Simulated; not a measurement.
# What LDA and CCSD(T) cost for CH6BNS

CH6BNS (SMILES BNCS) has 10 atoms, and is taken here as neutral and with spin multiplicity 1. A run at the CCSD(T)/def2-TZVPP level (219 basis functions) needed 78 s, on 2 threads of an Intel Xeon Platinum 8375C (Ice Lake). Every run below took under five minutes.

Neighbour distances include: C–S 1.82 Å, C–N 1.43 Å, B–N 1.39 Å, S–H 1.34 Å. Single points, run with an electronic-structure code. Each one ran with 2 threads of an Intel Xeon Platinum 8375C (Ice Lake).

| Method | Basis | Energy (hartree) | Correlation energy (hartree) | HOMO–LUMO gap (eV) | Dipole (D) | Wall time | Notes |
| --- | --- | --- | --- | --- | --- | --- | --- |
| LDA | def2-TZVPP (219 functions) | −517.08792 | – | 4.72 | – | 2.2 s |  |
| revPBE-D4 | def2-TZVPP (219 functions) | −519.50177 | – | 4.86 | – | 3.0 s |  |
| B97M-V | def2-TZVPP (219 functions) | −519.48850 | – | 5.42 | – | 13 s |  |
| r²SCAN-D4 | def2-TZVPP (219 functions) | −519.48782 | – | 5.41 | 2.17 | 5.5 s | also forces |
| HSE06-D4 | def2-TZVPP (219 functions) | −519.29026 | – | 6.23 | – | 4.0 s |  |
| LC-ωPBE | def2-TZVPP (219 functions) | −519.39754 | – | 12.04 | – | 3.1 s |  |
| PBE0-D4 | def2-TZVPP (219 functions) | −519.30550 | – | 7.02 | – | 4.1 s |  |
| B2PLYP | def2-TZVPP (219 functions) | −519.35379 | – | – | – | 6.5 s | 8 frozen orbitals |
| MP2 | def2-QZVPP (421 functions) | −518.84183 | −0.71630 | – | – | 27 s | 8 frozen orbitals |
| RPA@PBE | def2-TZVPP (219 functions) | −519.19924 | −1.13477 | – | – | 6.0 s | 8 frozen orbitals |
| CCSD(T) | def2-TZVPP (219 functions) | −518.85240 | −0.74425 | – | – | 78 s | 8 frozen orbitals |

At the same numerical settings on the same kind of machine, B2PLYP/def2-TZVPP took about 2.9 times as long as LDA/def2-TZVPP, RPA@PBE/def2-TZVPP about 2.7 times and CCSD(T)/def2-TZVPP about 35 times. No ratio to LDA/def2-TZVPP is drawn for r²SCAN-D4/def2-TZVPP or MP2/def2-QZVPP, since the runs differ in settings.

The CCSD(T)/def2-TZVPP run was launched with `dft run in.yaml --threads 2 --pin off --events-out ev --progress --plain --max-ram 4352MiB`.

Each time is the wall time of a single run on a host shared with other jobs, which makes it rough. The program was a development build of December 2026, and later builds may differ in speed. Unless noted, its times include a search for a lower state from other starts. The results hold for the settings shown, and need not be converged.
